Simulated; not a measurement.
# Ta2S2: results and run times by method

Ta2S2 has 4 atoms, and is taken here with a charge of +1 and with spin multiplicity 2. A run at the CCSD(T)/def2-SVP level (100 basis functions) needed 27 s, on 4 threads of an Arm Neoverse V2, building on an earlier run.

Neighbour distances: Ta–Ta 2.33 Å, Ta–S 2.35 Å. Single points, computed with an electronic-structure code. Settings: unrestricted; no search from other starts; core potential; started from an earlier run. Each one ran with 4 threads of an Arm Neoverse V2.

| Method | Basis | Energy (hartree) | Correlation energy (hartree) | Wall time | Notes |
| --- | --- | --- | --- | --- | --- |
| BLYP-D4 | def2-TZVP (154 functions) | −910.24199 | – | 4.0 s |  |
| PBE-D4 | def2-TZVP (154 functions) | −910.00118 | – | 3.5 s | also forces |
| B97M-V | def2-TZVP (154 functions) | −910.04348 | – | 13 s |  |
| r²SCAN-D4 | def2-TZVP (154 functions) | −910.25623 | – | 19 s |  |
| HF | def2-TZVP (154 functions) | −907.64784 | – | 6.0 s |  |
| BHLYP-D4 | def2-TZVP (154 functions) | −909.97977 | – | 13 s |  |
| HSE06-D4 | def2-TZVP (154 functions) | −909.93686 | – | 7.0 s |  |
| PBE0-D4 | def2-TZVP (154 functions) | −909.95083 | – | 7.0 s |  |
| MP2 | def2-TZVP (154 functions) | −908.63396 | −0.98611 | 3.2 s | 10 frozen orbitals |
| RPA@PBE | def2-TZVP (154 functions) | −909.04590 | −1.49172 | 5.5 s | 10 frozen orbitals |
| CCSD(T) | def2-SVP (100 functions) | −908.18423 | −0.84688 | 27 s | 10 frozen orbitals |

No ratio to PBE-D4/def2-TZVP is drawn for the higher levels, since the runs differ in settings. ⟨S²⟩ of the unrestricted determinant reaches 1.67, against 0.75 for a pure spin state. The T1 diagnostic reaches 0.081, so coupled cluster is less dependable here than usual.

The CCSD(T)/def2-SVP run was launched with `dft run in.yaml --threads 4 --pin off --events-out ev --progress --plain --max-ram 3916MiB`.

Times are wall-clock times, each measured once on a host shared with other jobs, which makes it rough. The program was a development build of December 2026, and later builds may differ in speed. The results hold for the settings shown, and need not be converged.
